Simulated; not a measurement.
What PBE and CCSD(T) cost for Sn3F4

Sn3F4 has 7 atoms, and is taken here with a charge of +1 and with spin multiplicity 2. A run at the CCSD(T)/def2-SVP level (134 basis functions) needed 4.5 min, on 4 threads of an Arm Neoverse V1, building on an earlier run. Every run below took under five minutes.

Neighbour distances: Sn–Sn 3.09 Å, Sn–F 2.07 to 2.39 Å. Single points, run with an electronic-structure code. Settings: unrestricted; no search from other starts; core potential; started from an earlier run. Each one ran with 4 threads of an Arm Neoverse V1.

Method     Basis                      Energy (hartree)  Correlation energy (hartree)  Wall time  Notes
PBE-D4     def2-TZVP (274 functions)  −1042.11556       –                             8.5 s      also forces
r²SCAN-D4  def2-TZVP (274 functions)  −1042.55831       –                             20 s
HSE06-D4   def2-TZVP (274 functions)  −1042.08757       –                             21 s
PBE0-D4    def2-TZVP (274 functions)  −1042.10808       –                             21 s
ωB97M-V    def2-TZVP (274 functions)  −1042.24314       –                             44 s
B2PLYP     def2-TZVP (274 functions)  −1041.64345       –                             27 s       16 frozen orbitals
MP2        def2-TZVP (274 functions)  −1039.90300       −1.90673                      23 s       16 frozen orbitals
CCSD(T)    def2-SVP (134 functions)   −1038.53578       −1.05541                      4.5 min    16 frozen orbitals

No ratio to PBE-D4/def2-TZVP is drawn for the higher levels, since the runs differ in settings.

The CCSD(T)/def2-SVP run was launched with:
    dft run in.yaml --threads 4 --pin off --events-out ev --progress --plain --max-ram 8704MiB

Times are wall-clock times, each measured once on a host shared with other jobs, which makes it rough. The times of the program are those of a development build of December 2026. The results hold for the settings shown, and need not be converged.
